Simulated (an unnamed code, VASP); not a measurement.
# Timings for Li31H31: PBEsol, HSE06 and more

The system is a supercell of composition Li31H31. A run at the HSE06 level (62 atoms, 1×1×1 shifted k mesh) took 5.8 s in the unnamed code, on one NVIDIA GB300 GPU and 8 threads of an Arm Neoverse V2.

Cell: 62 atoms, edges of 7.960 Å, angles of 90°, 8.13 Å³ per atom. Single points with forces, populations and analysis of states, run with the unnamed code. Settings: a 1×1×1 shifted k mesh; no spin polarisation; symmetry off. Each one ran with one NVIDIA GB300 GPU and 8 threads of an Arm Neoverse V2.

| Method | Basis | Gap (eV) | Largest force (eV/Å) | Wall time |
| --- | --- | --- | --- | --- |
| r²SCAN | PAW, 500 eV | 3.25 | 0.049 | 3.0 s |
| HSE06 | PAW, 420 eV | – | 0.056 | 5.8 s |

No ratio is drawn from the two times, since the runs differ in settings. At one k point in this cell, the results of HSE06 may be off.

The cell is the same as above. Single point with forces and stress, computed with VASP 6.6.1. Settings: plane waves to 650 eV with PAW (H, Li_sv); a 1×1×1 shifted k mesh; no spin polarisation; symmetry off. PBEsol result: gap 2.63 eV, pressure 0.0 GPa, largest force 0.023 eV/Å.

The HSE06 run was launched with `dft run in.yaml --threads 8 --pin off --max-ram 118750MiB --runs-dir r --events-out ev --progress --plain --backend cuda --devices 0,`.

Times are wall-clock times, each measured once on a shared host, where other jobs can slow it. Other jobs may have used the GPU too. The times of the unnamed code are those of a development build of December 2026. Gaps lie between the cell's highest filled and lowest empty level on the k mesh. The 1×1×1 mesh is coarse, and a denser one would cost more. Results belong to these settings; their convergence is not shown here.
